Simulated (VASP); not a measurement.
# What PBEsol and r²SCAN cost for Hf5Pb

The system is a crystal of composition Hf5Pb. A run at the r²SCAN level (6 atoms, 6×6×2 k mesh) took 3.9 min in VASP, with 1 MPI rank on an Intel Xeon 6975P-C (Granite Rapids).

Cell: 6 atoms, space group P4/mmm, edges of 3.187, 3.187 and 13.498 Å, angles of 90°, 22.85 Å³ per atom. Single points with forces and stress, run with VASP 6.6.1. Settings: no spin polarisation.

| Method | Basis | k mesh | Gap (eV) | Pressure (GPa) | Largest force (eV/Å) | Wall time | Hardware | Notes |
| --- | --- | --- | --- | --- | --- | --- | --- | --- |
| PBEsol | PAW (Hf_pv, Pb_d), 520 eV | 9×9×2 | none | −3.0 | 0.152 | 3.1 min | 1 MPI rank, Intel Xeon Platinum 8259CL (Cascade Lake) |  |
| r²SCAN | PAW (Hf_pv, Pb_d), 520 eV | 6×6×2 | none | 0.3 | 0.082 | 3.9 min | 1 MPI rank, Intel Xeon 6975P-C (Granite Rapids) |  |
| r²SCAN | PAW (Hf_pv, Pb_d), 550 eV | 7×7×2 | none | 0.0 | 0.127 | 5.4 min | 1 MPI rank, Intel Xeon | also fields on a grid |

No ratio to PBEsol is drawn for r²SCAN (6×6×2 mesh) or r²SCAN (7×7×2 mesh), since the runs differ in hardware and settings. The times of r²SCAN (6×6×2 mesh) and r²SCAN (7×7×2 mesh) include a first step with PBE, which took 55 s and 2.0 min.

Each step of the r²SCAN (6×6×2 mesh) run was launched with `mpirun -np 1 vasp_std > vasp.out`.

Times are wall-clock times, each measured once on a shared host, where other jobs can slow it. The results hold for the settings shown, and need not be converged.
